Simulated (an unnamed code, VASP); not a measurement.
# Cs2KInBr6 at 2 levels of theory: results, times and hardware

The system is a crystal of composition Cs2KInBr6. A run at the r²SCAN level (10 atoms, 4×4×4 k mesh) took 28 s in the unnamed code, on 1 thread of an Arm Neoverse V2.

Cell: 10 atoms, space group Fm-3m, edges of 8.324 Å, angles of 60°, 40.79 Å³ per atom. Single points with forces and stress, computed with the unnamed code. Settings: a 4×4×4 k mesh; no spin polarisation.

| Method | Basis | Gap (eV) | Pressure (GPa) | Largest force (eV/Å) | Wall time | Hardware | Notes |
| --- | --- | --- | --- | --- | --- | --- | --- |
| PBE | PAW, 420 eV | 2.34 | 0.0 | 0.007 | 49 s | 2 threads, Arm Neoverse N1 | also Bader charges and fields on a grid |
| r²SCAN | PAW, 500 eV | 2.87 | −0.9 | 0.121 | 28 s | 1 thread, Arm Neoverse V2 |  |

No ratio is drawn from the two times, since the runs differ in hardware and settings.

The starting cell is the same as above. Relaxation of cell and atoms, computed with VASP 6.6.1. Settings: plane waves to 550 eV with PAW (Br, Cs_sv, In_d, K_sv); a 4×4×4 k mesh; no spin polarisation. Result: relaxed volume 38.73 Å³/atom, gap 3.05 eV.

The r²SCAN (unnamed code) run was launched with `dft run input.yaml --threads 1 --pin off --max-ram 2560MiB --backend cpu --events-out ev --progress --plain --runs-dir out`.

Times are wall-clock times, each measured once on a host shared with other jobs, which makes it rough. The unnamed code was a development build of December 2026, and later builds may differ in speed. Gaps are read on the k mesh, which can miss the band edges. The results hold for the settings shown, and need not be converged.
